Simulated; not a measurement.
How long does CCSD(T) take for C2H8SSi?

C2H8SSi has 12 atoms, and is taken here as neutral and with spin multiplicity 1. A run at the CCSD(T)/def2-TZVPP level (258 basis functions) finished in 98 s, on 4 threads of an Arm Neoverse V2. Every run below took under five minutes.

Neighbour distances include: Si–S 2.14 Å, Si–C 1.87 Å, C–C 1.52 Å, S–H 1.34 Å. The geometry need not be a minimum. Single points, computed with an electronic-structure code. Hardware for each run: 4 threads of an Arm Neoverse V2.

Method     Basis                       Energy (hartree)  Correlation energy (hartree)  HOMO–LUMO gap (eV)  Wall time  Notes
BLYP-D4    def2-TZVPP (258 functions)  −768.75248        –                             –                   1.8 s
PBE-D4     def2-TZVPP (258 functions)  −768.36178        –                             –                   1.8 s
B97M-V     def2-TZVPP (258 functions)  −768.62607        –                             –                   8.0 s
r²SCAN-D4  def2-TZVPP (258 functions)  −768.69366        –                             –                   3.4 s
HF         STO-3G (36 functions)       −758.28321        –                             –                   0.10 s
B3LYP-D4   def2-TZVPP (258 functions)  −768.86007        –                             –                   2.3 s
PBE0-D4    def2-TZVPP (258 functions)  −768.44286        –                             7.74                2.6 s
ωB97M-V    def2-TZVPP (258 functions)  −768.69594        –                             –                   7.5 s
B2PLYP     def2-TZVPP (258 functions)  −768.46717        –                             –                   4.7 s      12 frozen orbitals
MP2        def2-QZVPP (494 functions)  −767.68171        −0.71023                      –                   20 s       12 frozen orbitals
RPA@PBE    def2-TZVPP (258 functions)  −768.06752        −1.16848                      –                   4.2 s      12 frozen orbitals
CCSD(T)    def2-TZVPP (258 functions)  −767.69911        −0.75180                      –                   98 s       12 frozen orbitals

On like hardware and at like settings, B2PLYP/def2-TZVPP took about 2.7 times as long as PBE-D4/def2-TZVPP, RPA@PBE/def2-TZVPP about 2.4 times and CCSD(T)/def2-TZVPP about 56 times. No ratio to PBE-D4/def2-TZVPP is drawn for MP2/def2-QZVPP, since the runs differ in settings.

The CCSD(T)/def2-TZVPP run was launched with:
    dft run in.yaml --threads 4 --pin off --events-out ev --progress --plain --max-ram 9574MiB

Times are wall-clock times, each measured once on a shared host, where other jobs can slow it. The program was a development build of December 2026, and later builds may differ in speed. Unless noted, its times include a search for a lower state from other starts. The results hold for the settings shown, and need not be converged.
